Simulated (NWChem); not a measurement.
# The cost of calculations on CH5BClO

CH5BClO (SMILES CO[BH2-]Cl) has 9 atoms, and is taken here with a charge of −1 and with spin multiplicity 1. A run at the CCSD(T)/6-31G** level (85 basis functions) took 2.1 min in NWChem, on 1 thread of an Intel Xeon Platinum 8375C (Ice Lake). Every run below took under five minutes.

Neighbour distances include: B–Cl 1.93 Å, C–O 1.38 Å, B–O 1.45 Å, C–H 1.10 Å. Single points, run with NWChem 7.3.0. Each run used 1 thread of an Intel Xeon Platinum 8375C (Ice Lake).
- BLYP (def2-SVPD, 130 functions; also forces): 61 s; energy −601.20039 hartree, HOMO–LUMO gap 4.47 eV
- PBE (STO-3G, 29 functions; also forces): 14 s; energy −594.17554 hartree
- HF (def2-SVP, 85 functions; also forces): 15 s; energy −599.65016 hartree, HOMO–LUMO gap 14.30 eV
- B3LYP (6-31G*, 74 functions; Cartesian functions; also forces): 46 s; energy −601.49089 hartree, HOMO–LUMO gap 8.79 eV
- PBE0 (def2-SVP, 85 functions; also forces): 41 s; energy −600.91773 hartree, HOMO–LUMO gap 8.06 eV
- CCSD(T) (6-31G**, 85 functions; 8 frozen orbitals): 2.1 min; energy −600.50404 hartree, correlation energy −0.61654 hartree

No ratio to PBE/STO-3G is drawn for B3LYP/6-31G*, PBE0/def2-SVP or CCSD(T)/6-31G**, since the runs differ in settings.

The CCSD(T)/6-31G** run was launched with `nwchem geom.nw > geom.out`.

Each time is the wall time of a single run on a shared host, where other jobs can slow it. The results hold for the settings shown, and need not be converged.
